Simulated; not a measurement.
# Timings for C3H8GeO: r²SCAN, CCSD(T) and more

C3H8GeO has 13 atoms, and is taken here as neutral and with spin multiplicity 1. A run at the CCSD(T)/def2-SVP level (128 basis functions) took 15 s, on 2 threads of an Intel Xeon. Every run below took under a minute.

Neighbour distances include: Ge–O 1.83 Å, Ge–C 1.96 to 2.41 Å, C–O 1.44 Å, C–C 1.55 Å. Single points, computed with an electronic-structure code. Hardware for each run: 2 threads of an Intel Xeon.

| Method | Basis | Energy (hartree) | Correlation energy (hartree) | HOMO–LUMO gap (eV) | Dipole (D) | Wall time | Notes |
| --- | --- | --- | --- | --- | --- | --- | --- |
| PBE0 | def2-SVPD (185 functions) | −2270.47651 | – | 7.26 | 2.40 | 7.8 s | also forces |
| MP2 | def2-TZVPP (284 functions) | −2269.57338 | −1.01294 | – | – | 9.0 s | 13 frozen orbitals |
| CCSD(T) | def2-SVP (128 functions) | −2268.97630 | −0.90721 | – | – | 15 s | 13 frozen orbitals |

No ratio to PBE0/def2-SVPD is drawn for MP2/def2-TZVPP or CCSD(T)/def2-SVP, since the runs differ in settings.

Another geometry was used too. Neighbour distances include: Ge–O 1.82 Å, Ge–C 1.99 to 2.42 Å, C–O 1.43 Å, C–C 1.53 Å. Single point, computed with an electronic-structure code. Settings: def2-SVP (128 functions); no search from other starts. r²SCAN-D4 took 2.1 s on 2 threads of an Intel Xeon. Result: energy −2270.82534 hartree.

The CCSD(T)/def2-SVP run was launched with `dft run input.yaml --threads 2 --pin off --max-ram 4350MiB --events-out events.jsonl --progress --plain --runs-dir runs`.

Each time is the wall time of a single run on a host shared with other jobs, which makes it rough. The program was a development build of December 2026, and later builds may differ in speed. Unless noted, its times include a search for a lower state from other starts. Results belong to these settings; their convergence is not shown here.
